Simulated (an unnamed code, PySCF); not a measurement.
# How long does PBE0 take for C5H5Cl3?

C5H5Cl3 (SMILES CC#CCC(Cl)(Cl)Cl) has 13 atoms, and is taken here as neutral and with spin multiplicity 1. A TDDFT calculation at the PBE0/def2-SVPD level (221 basis functions) finished in 38 s in PySCF, on 1 thread of an Intel Xeon Platinum 8488C (Sapphire Rapids).

Neighbour distances: C–Cl 1.78 Å, C–C 1.20 to 1.52 Å, C–H 1.09 Å. Single points, computed with the unnamed code. Hardware for each run: 4 threads of an Arm Neoverse V1.
- r²SCAN-D4 (def2-SVP, 149 functions; no search from other starts): energy −1573.29197 hartree
- HF (STO-3G, 57 functions): energy −1553.58658 hartree

Neighbour distances: C–Cl 1.78 Å, C–C 1.20 to 1.52 Å, C–H 1.09 Å. TDDFT calculation with polarisability, run with PySCF 2.14.0 (with in-house routines). Settings: def2-SVPD (221 functions); density fitting. PBE0 (6 singlets and 2 triplets) took 38 s on 1 thread of an Intel Xeon Platinum 8488C (Sapphire Rapids). Result: lowest singlet excitation 5.78 eV, HOMO–LUMO gap 6.87 eV.

The r²SCAN-D4/def2-SVP run was launched with `dft run input.yaml --threads 4 --pin off --max-ram 7830MiB --events-out events.jsonl --progress --plain --runs-dir runs`.

Each time is the wall time of a single run on a shared host, where other jobs can slow it. Results belong to these settings; their convergence is not shown here.
